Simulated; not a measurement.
# The cost of calculations on CH3BeBr

CH3BeBr has 6 atoms, and is taken here as neutral and with spin multiplicity 3, which need not be its ground state. A run at the PBE0-D4/def2-TZVP level (116 basis functions) needed 9.0 s, on 4 threads of an Arm Neoverse V1. Every run below took under a minute.

Neighbour distances: Be–Br 1.97 Å, Be–C 1.67 Å, C–H 1.09 to 1.10 Å. Single points, computed with an electronic-structure code. Settings: def2-TZVP (116 functions); unrestricted; no search from other starts. Hardware for each run: 4 threads of an Arm Neoverse V1.
- PBE-D4 (started from an earlier run): 3.9 s; energy −2628.19291 hartree
- r²SCAN-D4 (started from an earlier run): 12 s; energy −2628.61407 hartree
- PBE0-D4: 9.0 s; energy −2628.28312 hartree

No ratio to PBE-D4 is drawn for r²SCAN-D4 or PBE0-D4, because of different settings or a start from an earlier run.

The PBE0-D4 run was launched with `dft run in.yaml --threads 4 --pin off --events-out ev --progress --plain --max-ram 3916MiB`.

Each time is the wall time of a single run on a shared host, where other jobs can slow it. The program was a development build of December 2026, and later builds may differ in speed. Results belong to these settings; their convergence is not shown here.
